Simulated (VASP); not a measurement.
# MnH4 at 2 levels of theory: results, times and hardware

The system is a crystal of composition MnH4. A run at the r²SCAN level (5 atoms, 14×14×6 k mesh) needed 14 min in VASP, with 1 MPI rank on an AMD EPYC (Zen 5).

Cell: 5 atoms, space group Cmmm, edges of 2.550, 2.550 and 6.325 Å, angles of 90°, 90° and 117.6°, 7.29 Å³ per atom. Single points with forces, stress and populations, run with VASP 6.6.1. Settings: a 14×14×6 k mesh; spin-polarised.

| Method | Basis | Gap (eV) | Pressure (GPa) | Largest force (eV/Å) | Net moment (μB) | Wall time | Hardware | Notes |
| --- | --- | --- | --- | --- | --- | --- | --- | --- |
| PBE | PAW (H, Mn_pv), 500 eV | none | −0.2 | 0.015 | 1.33 | 3.2 min | 1 MPI rank, Intel Xeon (Emerald Rapids) | also fields on a grid |
| r²SCAN | PAW (H, Mn_pv), 550 eV | none | −0.4 | 0.148 | 1.61 | 14 min | 1 MPI rank, AMD EPYC (Zen 5) |  |

No ratio is drawn from the two times, since the runs differ in hardware and settings. The time of r²SCAN includes a first step with PBE, which took 3.6 min.

Each step of the r²SCAN run was launched with `mpirun -np 1 vasp_std > vasp.out`.

Times are wall-clock times, each measured once on a host shared with other jobs, which makes it rough. Results belong to these settings; their convergence is not shown here.
